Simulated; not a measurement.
CH6BNOS: results and run times by method

CH6BNOS (SMILES BC(N)(O)S) has 11 atoms, and is taken here as neutral and with spin multiplicity 1. A geometry optimisation at the r²SCAN-D4/cc-pVDZ level (104 basis functions) needed 2.3 min, on 2 threads of an Arm Neoverse V1. Every run below took under five minutes.

Neighbour distances at the start include: C–S 1.84 Å, C–O 1.48 Å, C–N 1.44 Å, B–C 1.54 Å. Geometry optimisations, computed with an electronic-structure code.

Method     Basis                     Energy (hartree)  Dipole (D)  Wall time  Hardware
PBE-D4     def2-SVP (104 functions)  −594.09052        4.77        65 s       4 threads, Arm Neoverse N1
r²SCAN-D4  cc-pVDZ (104 functions)   −594.64364        5.13        2.3 min    2 threads, Arm Neoverse V1

No cost ratio is given, since the runs differ in hardware and settings.

The r²SCAN-D4/cc-pVDZ run was launched with:
    dft run input.yaml --threads 2 --pin off --max-ram 3072MiB --backend cpu --events-out ev --progress --plain --runs-dir out

Each time is the wall time of a single run on a host shared with other jobs, which makes it rough. The times of the program are those of a development build of December 2026. Unless noted, its times include a search for a lower state from other starts. The results hold for the settings shown, and need not be converged.
